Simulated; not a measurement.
# What PBE and r²SCAN cost for C2H4AlNSe

C2H4AlNSe has 9 atoms, and is taken here as neutral and with spin multiplicity 1. A geometry optimisation at the r²SCAN/def2-SVP level (112 basis functions) finished in 44 s, on 2 threads of an Intel Xeon Platinum 8259CL (Cascade Lake). Every run below took under a minute.

Neighbour distances at the start include: Al–Se 3.01 Å, C–Se 1.96 to 1.99 Å, Al–N 1.86 Å, Al–C 1.83 Å. Geometry optimisations, computed with an electronic-structure code. Settings: def2-SVP (112 functions).
- PBE-D4: 20 s on 4 threads of an Arm Neoverse N1; energy −2776.23498 hartree, dipole 1.57 D
- r²SCAN: 44 s on 2 threads of an Intel Xeon Platinum 8259CL (Cascade Lake); energy −2776.77975 hartree, dipole 1.61 D

No ratio is drawn from the two times, since the runs differ in hardware and settings.

The r²SCAN run was launched with `dft run input.yaml --threads 2 --pin off --max-ram 3072MiB --backend cpu --events-out ev --progress --plain --runs-dir out`.

Each time is the wall time of a single run on a host shared with other jobs, which makes it rough. The program was a development build of December 2026, and later builds may differ in speed. Unless noted, its times include a search for a lower state from other starts. Results belong to these settings; their convergence is not shown here.
